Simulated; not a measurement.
# Timings for CH5AlOS: BLYP, CCSD(T) and more

CH5AlOS has 9 atoms, and is taken here as neutral and with spin multiplicity 1. A run at the CCSD(T)/def2-TZVPP level (216 basis functions) needed 76 s, on 2 threads of an Arm Neoverse V2. Every run below took under five minutes.

Neighbour distances include: Al–S 2.26 Å, C–S 1.80 Å, Al–O 1.98 Å, C–O 1.47 Å. Single points, computed with an electronic-structure code. Each one ran with 2 threads of an Arm Neoverse V2.

| Method | Basis | Energy (hartree) | Correlation energy (hartree) | HOMO–LUMO gap (eV) | Dipole (D) | Wall time | Notes |
| --- | --- | --- | --- | --- | --- | --- | --- |
| BLYP-D4 | def2-TZVPP (216 functions) | −757.02997 | – | 3.82 | – | 2.5 s |  |
| revPBE-D4 | def2-TZVPP (216 functions) | −756.90977 | – | 3.96 | – | 2.5 s |  |
| B97M-V | def2-TZVPP (216 functions) | −756.87808 | – | 4.49 | – | 13 s |  |
| r²SCAN-D4 | def2-TZVPP (216 functions) | −756.93988 | – | 4.63 | 4.21 | 6.5 s | also forces |
| HSE06-D4 | def2-TZVPP (216 functions) | −756.65673 | – | 5.17 | – | 3.7 s |  |
| PBE0-D4 | def2-TZVPP (216 functions) | −756.67659 | – | 5.94 | – | 3.4 s |  |
| r²SCANh-D4 | def2-TZVPP (216 functions) | −756.93038 | – | 5.34 | – | 6.0 s |  |
| PBE-QIDH | def2-TZVPP (216 functions) | −756.48353 | – | – | – | 6.0 s | 12 frozen orbitals |
| MP2 | def2-QZVPP (404 functions) | −755.93820 | −0.72539 | – | – | 20 s | 12 frozen orbitals |
| RPA@PBE | def2-TZVPP (216 functions) | −756.26477 | −1.12651 | – | – | 5.5 s | 12 frozen orbitals |
| CCSD(T) | def2-TZVPP (216 functions) | −755.93095 | −0.74204 | – | – | 76 s | 12 frozen orbitals |

On like hardware and at like settings, PBE-QIDH/def2-TZVPP took about 2.5 times as long as BLYP-D4/def2-TZVPP, RPA@PBE/def2-TZVPP about 2.2 times and CCSD(T)/def2-TZVPP about 31 times. No ratio to BLYP-D4/def2-TZVPP is drawn for r²SCAN-D4/def2-TZVPP or MP2/def2-QZVPP, since the runs differ in settings.

The CCSD(T)/def2-TZVPP run was launched with `dft run in.yaml --threads 2 --pin off --events-out ev --progress --plain --max-ram 4352MiB`.

Times are wall-clock times, each measured once on a host shared with other jobs, which makes it rough. The times of the program are those of a development build of December 2026. Unless noted, its times include a search for a lower state from other starts. The results hold for the settings shown, and need not be converged.
